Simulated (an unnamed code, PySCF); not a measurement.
How long does CCSD(T) take for C7H6S?

C7H6S (SMILES C#CCc1cccs1) has 14 atoms, and is taken here as neutral and with spin multiplicity 1. A run at the CCSD(T)/def2-SVP level (146 basis functions) needed 29 s in the unnamed code, on 4 threads of an Arm Neoverse V1.

Neighbour distances: C–S 1.72 to 1.73 Å, C–C 1.21 to 1.50 Å, C–H 1.07 to 1.11 Å. Single points, computed with the unnamed code. Each one ran with 4 threads of an Arm Neoverse V1.

Method   Basis                       Energy (hartree)  Correlation energy (hartree)  Wall time  Notes
MP2      def2-TZVPP (343 functions)  −667.39985        −1.27732                      10 s       12 frozen orbitals
CCSD(T)  def2-SVP (146 functions)    −666.82762        −1.14192                      29 s       12 frozen orbitals

No cost ratio is given, since the runs differ in settings.

Another geometry was used too. Neighbour distances: C–S 1.72 to 1.73 Å, C–C 1.20 to 1.50 Å, C–H 1.05 to 1.10 Å. NMR calculation, run with PySCF 2.14.0 (with in-house routines). Settings: pcSseg-1 (173 functions); density fitting; PBE0. Result: mean C shielding 81.7 ppm, mean H shielding 26.67 ppm, HOMO–LUMO gap 6.29 eV.

Another geometry was used too. Neighbour distances: C–S 1.72 to 1.73 Å, C–C 1.20 to 1.50 Å, C–H 1.05 to 1.09 Å. Single point, computed with the unnamed code. Settings: def2-SVP (146 functions); no search from other starts. r²SCAN-D4 took 1.9 s on 4 threads of an Arm Neoverse V1. Result: energy −667.94902 hartree.

The CCSD(T)/def2-SVP run was launched with:
    dft run input.yaml --threads 4 --pin off --max-ram 7830MiB --events-out events.jsonl --progress --plain --runs-dir runs

Times are wall-clock times, each measured once on a host shared with other jobs, which makes it rough. The unnamed code was a development build of December 2026, and later builds may differ in speed. Unless noted, its times include a search for a lower state from other starts. Results belong to these settings; their convergence is not shown here.
